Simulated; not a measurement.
What PBE and r²SCAN cost for Zr7Ge

The system is a crystal of composition Zr7Ge. A run at the r²SCAN level (8 atoms, 10×10×4 k mesh) needed 86 s, on 1 thread of an Arm Neoverse V1. Every run below took under five minutes.

Cell: 8 atoms, space group P4/mmm, edges of 3.590, 3.590 and 13.573 Å, angles of 90°, 21.87 Å³ per atom. Single points with forces and stress, run with an electronic-structure code. Settings: no spin polarisation. Each one ran with 1 thread of an Arm Neoverse V1.

Method  Basis        k mesh   Gap (eV)  Pressure (GPa)  Largest force (eV/Å)  Wall time
PBE     PAW, 420 eV  6×6×2    none      0.1             0.064                 12 s
r²SCAN  PAW, 500 eV  10×10×4  none      0.0             0.114                 86 s

No ratio is drawn from the two times, since the runs differ in settings.

The r²SCAN run was launched with:
    dft run input.yaml --threads 1 --pin off --max-ram 2560MiB --backend cpu --events-out ev --progress --plain --runs-dir out

Each time is the wall time of a single run on a host shared with other jobs, which makes it rough. The program was a development build of December 2026, and later builds may differ in speed. The results hold for the settings shown, and need not be converged.
